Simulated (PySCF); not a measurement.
# C5H4FN: results and run times by method

C5H4FN (SMILES N#CC#CCCF) has 11 atoms, and is taken here as neutral and with spin multiplicity 1. An NMR calculation at the PBE0/pcSseg-1 level (139 basis functions) needed 9.8 s in PySCF, on 1 thread of an Arm Neoverse V1.

Neighbour distances: C–F 1.37 Å, C–N 1.16 Å, C–C 1.22 to 1.53 Å, C–H 1.10 Å. TDDFT calculation with polarisability, computed with PySCF 2.14.0 (with in-house routines). Settings: def2-SVPD (175 functions); density fitting; continuum solvent, cyclohexane. ωB97X-D (6 singlets) took 21 s on 1 thread of an Arm Neoverse V1. Result: lowest singlet excitation 5.09 eV, HOMO–LUMO gap 10.62 eV.

The geometry is the same as above. NMR calculation, computed with PySCF 2.14.0 (with in-house routines). Settings: pcSseg-1 (139 functions); density fitting; continuum solvent, tetrahydrofuran. PBE0 took 9.8 s on 1 thread of an Arm Neoverse V1. Result: mean C shielding 111.1 ppm, mean H shielding 27.43 ppm, HOMO–LUMO gap 7.05 eV.

Each time is the wall time of a single run on a host shared with other jobs, which makes it rough. Results belong to these settings; their convergence is not shown here.
